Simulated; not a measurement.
# What PBE and PBE0 cost for C5H5AlCl3N

C5H5AlCl3N has 15 atoms, and is taken here as neutral and with spin multiplicity 3, which need not be its ground state. A run at the PBE0-D4/def2-TZVP level (364 basis functions) finished in 28 s, on one NVIDIA H100 GPU and 2 threads of an AMD EPYC 7R13 (Zen 3).

Neighbour distances include: Al–Cl 2.13 to 2.14 Å, Al–N 2.01 Å, C–N 1.35 Å, C–C 1.40 Å. Single points, run with an electronic-structure code. Settings: def2-TZVP (364 functions); unrestricted; no search from other starts. Each run used one NVIDIA H100 GPU and 2 threads of an AMD EPYC 7R13 (Zen 3).
- PBE-D4 (started from an earlier run): 18 s; energy −1870.58095 hartree
- r²SCAN-D4 (started from an earlier run): 18 s; energy −1871.33341 hartree
- PBE0-D4: 28 s; energy −1870.73085 hartree

No ratio to PBE-D4 is drawn for r²SCAN-D4 or PBE0-D4, because of different settings or a start from an earlier run.

The PBE0-D4 run was launched with `dft run in.yaml --threads 2 --pin off --events-out ev --progress --plain --max-ram 32768MiB --backend cuda --devices 0, --max-vram 18GiB`.

Times are wall-clock times, each measured once on a host shared with other jobs, which makes it rough. Other jobs may have used the GPU too. The program was a development build of December 2026, and later builds may differ in speed. Results belong to these settings; their convergence is not shown here.
